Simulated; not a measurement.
# The cost of calculations on CH6SSeSi

CH6SSeSi (SMILES CS[SiH2][SeH]) has 10 atoms, and is taken here as neutral and with spin multiplicity 1. A run at the CCSD(T)/def2-TZVPP level (247 basis functions) finished in 3.1 min, on 4 threads of an Arm Neoverse V1. Every run below took under five minutes.

Neighbour distances include: Si–Se 2.29 Å, Si–S 2.12 Å, C–S 1.81 Å, Se–H 1.47 Å. Single points, run with an electronic-structure code. Hardware for each run: 4 threads of an Arm Neoverse V1.

| Method | Basis | Energy (hartree) | Correlation energy (hartree) | HOMO–LUMO gap (eV) | Dipole (D) | Wall time | Notes |
| --- | --- | --- | --- | --- | --- | --- | --- |
| PBE-D4 | def2-TZVPP (247 functions) | −3130.30878 | – | 4.70 | 1.63 | 2.9 s | also forces |
| r²SCAN-D4 | def2-TZVPP (247 functions) | −3130.95571 | – | 5.22 | 1.74 | 6.0 s | also forces |
| PBE0-D4 | def2-TZVPP (247 functions) | −3130.45682 | – | 6.73 | – | 4.2 s |  |
| ωB97M-V | def2-TZVPP (247 functions) | −3130.83248 | – | 10.72 | 1.64 | 14 s | also forces |
| ωB97X-V | def2-TZVPP (247 functions) | −3130.70572 | – | 11.09 | – | 9.5 s |  |
| B2PLYP | def2-TZVPP (247 functions) | −3130.37323 | – | – | – | 6.5 s | 20 frozen orbitals |
| MP2 | def2-QZVPP (466 functions) | −3128.92569 | −1.09610 | – | – | 30 s | 20 frozen orbitals |
| CCSD(T) | def2-TZVPP (247 functions) | −3128.59833 | −0.83829 | – | – | 3.1 min | 20 frozen orbitals |

With matching settings and hardware, r²SCAN-D4/def2-TZVPP took about 2.1 times as long as PBE-D4/def2-TZVPP, and ωB97M-V/def2-TZVPP about 4.9 times. No ratio to PBE-D4/def2-TZVPP is drawn for the other higher levels, since the runs differ in settings.

The CCSD(T)/def2-TZVPP run was launched with `dft run in.yaml --threads 4 --pin off --events-out ev --progress --plain --max-ram 10444MiB`.

Each time is the wall time of a single run on a shared host, where other jobs can slow it. The times of the program are those of a development build of December 2026. Unless noted, its times include a search for a lower state from other starts. Results belong to these settings; their convergence is not shown here.
